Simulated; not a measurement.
How long does HSE06 take for FeSi47C48H?

The system is a supercell of composition FeSi47C48H with a charge of +1 per cell. A run at the HSE06 level (97 atoms, 1×1×1 shifted k mesh) needed 4.5 min, on 8 threads of an Arm Neoverse V2, building on an earlier run. Every run below took under five minutes.

Cell: 97 atoms, edges of 10.718, 10.718 and 10.129 Å, angles of 90°, 90° and 120°, 10.39 Å³ per atom. Single points with forces, computed with an electronic-structure code. Settings: no spin polarisation. Each one ran with 8 threads of an Arm Neoverse V2.

Method  Basis                         k mesh         Gap (eV)  Largest force (eV/Å)  Wall time  Notes
PBE     PAW (an earlier set), 420 eV  2×2×2 shifted  0.63      0.049                 47 s       started from an earlier run; also populations and analysis of states
r²SCAN  PAW (an earlier set), 500 eV  1×1×1 shifted  1.16      0.377                 26 s
HSE06   PAW (an earlier set), 420 eV  1×1×1 shifted  2.45      0.473                 4.5 min    started from an earlier run; also populations and analysis of states

No ratio to PBE is drawn for r²SCAN or HSE06, since the runs differ in settings.

The HSE06 run was launched with:
    dft run input.yaml --threads 8 --pin off --max-ram 19783MiB --backend cpu --events-out ev --progress --plain --runs-dir out

Each time is the wall time of a single run on a shared host, where other jobs can slow it. The times of the program are those of a development build of December 2026. Gaps lie between the cell's highest filled and lowest empty level on the k mesh. Results belong to these settings; their convergence is not shown here.
